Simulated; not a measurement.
# Pt2Au2: results and run times by method

Pt2Au2 has 4 atoms, and is taken here with a charge of +1 and with spin multiplicity 2. A run at the PBE0-D4/def2-TZVP level (160 basis functions) took 12 s, on 4 threads of an Arm Neoverse V2, building on an earlier run. Every run below took under a minute.

Neighbour distances: Pt–Au 2.50 to 2.74 Å, Pt–Pt 2.43 Å. Single points, computed with an electronic-structure code. Settings: def2-TZVP (160 functions); unrestricted; no search from other starts; core potential; started from an earlier run. Hardware for each run: 4 threads of an Arm Neoverse V2.
- PBE-D4: 13 s; energy −510.10222 hartree
- r²SCAN-D4: 16 s; energy −510.13385 hartree
- PBE0-D4: 12 s; energy −509.87716 hartree

No ratio to PBE-D4 is drawn for r²SCAN-D4 or PBE0-D4, because of a start from an earlier run. ⟨S²⟩ of the unrestricted determinant reaches 1.06, against 0.75 for a pure spin state.

The PBE0-D4 run was launched with `dft run in.yaml --threads 4 --pin off --events-out ev --progress --plain --max-ram 3916MiB`.

Times are wall-clock times, each measured once on a host shared with other jobs, which makes it rough. The program was a development build of December 2026, and later builds may differ in speed. The results hold for the settings shown, and need not be converged.
